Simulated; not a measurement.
# Ta3N5 at 3 levels of theory: results, times and hardware

The system is a periodic cell of composition Ta3N5. A run at the HSE06 level (32 atoms, 2×1×1 shifted k mesh) finished in 11 s, on one NVIDIA H100 GPU and 4 threads of an AMD EPYC 7R13 (Zen 3). Every run below took under a minute.

Cell: 32 atoms, edges of 3.877, 10.212 and 10.235 Å, angles of 90°, 12.67 Å³ per atom. Single points with forces, run with an electronic-structure code. Settings: no spin polarisation. Each run used one NVIDIA H100 GPU and 4 threads of an AMD EPYC 7R13 (Zen 3).
- PBEsol (plane waves to 420 eV with PAW (an earlier set); 2×1×1 mesh): 4.7 s; gap 1.21 eV, largest force 0.569 eV/Å
- r²SCAN (plane waves to 500 eV with PAW (an earlier set); 2×1×1 shifted mesh): 2.6 s; gap 2.56 eV, largest force 0.189 eV/Å
- HSE06 (plane waves to 420 eV with PAW (an earlier set); 2×1×1 shifted mesh): 11 s; gap 3.30 eV, largest force 0.245 eV/Å

No ratio to PBEsol is drawn for r²SCAN or HSE06, since the runs differ in settings.

Times are wall-clock times, each measured once on a host shared with other jobs, which makes it rough. Other jobs may have used the GPU too. The program was a development build of December 2026, and later builds may differ in speed. Gaps are read on the k mesh, which can miss the band edges. The 2×1×1 mesh is coarse, and a denser one would cost more. Results belong to these settings; their convergence is not shown here.
